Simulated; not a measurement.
# In3H3S3Br6: results and run times by method

In3H3S3Br6 has 15 atoms, and is taken here with a charge of +1 and with spin multiplicity 2. A run at the PBE0-D4/def2-TZVP level (567 basis functions) took 34 s, on one NVIDIA H100 GPU and 2 threads of an AMD EPYC 7R13 (Zen 3). Every run below took under a minute.

Neighbour distances: In–Br 2.49 to 2.51 Å, In–S 2.58 to 2.61 Å, S–H 1.37 Å. Single points, computed with an electronic-structure code. Settings: def2-TZVP (567 functions); unrestricted; no search from other starts; density fitting; core potential. Each one ran with one NVIDIA H100 GPU and 2 threads of an AMD EPYC 7R13 (Zen 3).
- PBE-D4 (started from an earlier run): 18 s; energy −17209.16300 hartree
- CAM-B3LYP-D4 (started from an earlier run): 30 s; energy −17212.64822 hartree
- PBE0-D4: 34 s; energy −17209.76636 hartree

No ratio to PBE-D4 is drawn for CAM-B3LYP-D4 or PBE0-D4, because of different settings or a start from an earlier run.

The PBE0-D4 run was launched with `dft run in.yaml --threads 2 --pin off --events-out ev --progress --plain --max-ram 32768MiB --backend cuda --devices 0, --max-vram 18GiB`.

Times are wall-clock times, each measured once on a shared host, where other jobs can slow it. Other jobs may have used the GPU too. The times of the program are those of a development build of December 2026. Results belong to these settings; their convergence is not shown here.
